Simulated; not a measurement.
# Timings for C2H5BrGeSi: r²SCAN, CCSD(T) and more

C2H5BrGeSi (SMILES C#[C][GeH]([SiH3])[Br]) has 10 atoms, and is taken here as neutral and with spin multiplicity 1. A run at the CCSD(T)/def2-SVP level (135 basis functions) took 40 s, on 2 threads of an Arm Neoverse V2. Every run below took under a minute.

Neighbour distances include: Ge–Br 2.32 Å, Ge–Si 2.38 Å, Ge–C 1.90 Å, C–C 1.22 Å. Single points, computed with an electronic-structure code. Each run used 2 threads of an Arm Neoverse V2.
- MP2 (def2-TZVPP, 270 functions; 25 frozen orbitals): 13 s; energy −5016.34500 hartree, correlation energy −0.95262 hartree
- CCSD(T) (def2-SVP, 135 functions; 25 frozen orbitals): 40 s; energy −5015.48722 hartree, correlation energy −0.86821 hartree

No cost ratio is given, since the runs differ in settings.

Another geometry was used too. Neighbour distances include: Ge–Br 2.32 Å, Ge–Si 2.37 Å, Ge–C 1.92 Å, C–C 1.20 Å. Single point, run with an electronic-structure code. Settings: def2-SVP (135 functions); no search from other starts. r²SCAN-D4 took 3.6 s on 2 threads of an Arm Neoverse V2. Result: energy −5019.02954 hartree, HOMO–LUMO gap 5.21 eV.

The CCSD(T)/def2-SVP run was launched with `dft run input.yaml --threads 2 --pin off --max-ram 5220MiB --events-out events.jsonl --progress --plain --runs-dir runs`.

Times are wall-clock times, each measured once on a shared host, where other jobs can slow it. The program was a development build of December 2026, and later builds may differ in speed. Unless noted, its times include a search for a lower state from other starts. Results belong to these settings; their convergence is not shown here.
